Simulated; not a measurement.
# GaGeSiHF: results and run times by method

GaGeSiHF (SMILES F[SiH]=[Ge+][Ga]) has 5 atoms, and is taken here with a charge of +1 and with spin multiplicity 3, which need not be its ground state. A run at the CCSD(T)/def2-SVP level (101 basis functions) took 2.2 min, on 1 thread of an AMD EPYC (Zen 3). Every run below took under five minutes.

Neighbour distances: Ga–Ge 2.84 Å, Ge–Si 2.40 Å, Si–F 1.59 Å, Si–H 1.49 Å. Single points, run with an electronic-structure code. Settings: unrestricted. Hardware for each run: 1 thread of an AMD EPYC (Zen 3).

| Method | Basis | Energy (hartree) | Correlation energy (hartree) | Wall time | Notes |
| --- | --- | --- | --- | --- | --- |
| PBE0 | def2-TZVPD (200 functions) | −4390.87633 | – | 69 s | also forces |
| MP2 | def2-TZVPP (183 functions) | −4388.16271 | −0.73544 | 51 s | 24 frozen orbitals |
| CCSD(T) | def2-SVP (101 functions) | −4387.33946 | −0.66794 | 2.2 min | 24 frozen orbitals |

No ratio to PBE0/def2-TZVPD is drawn for MP2/def2-TZVPP or CCSD(T)/def2-SVP, since the runs differ in settings.

The CCSD(T)/def2-SVP run was launched with `dft run input.yaml --threads 1 --pin off --max-ram 2610MiB --events-out events.jsonl --progress --plain --runs-dir runs`.

Times are wall-clock times, each measured once on a host shared with other jobs, which makes it rough. The times of the program are those of a development build of December 2026. Unless noted, its times include a search for a lower state from other starts. The results hold for the settings shown, and need not be converged.
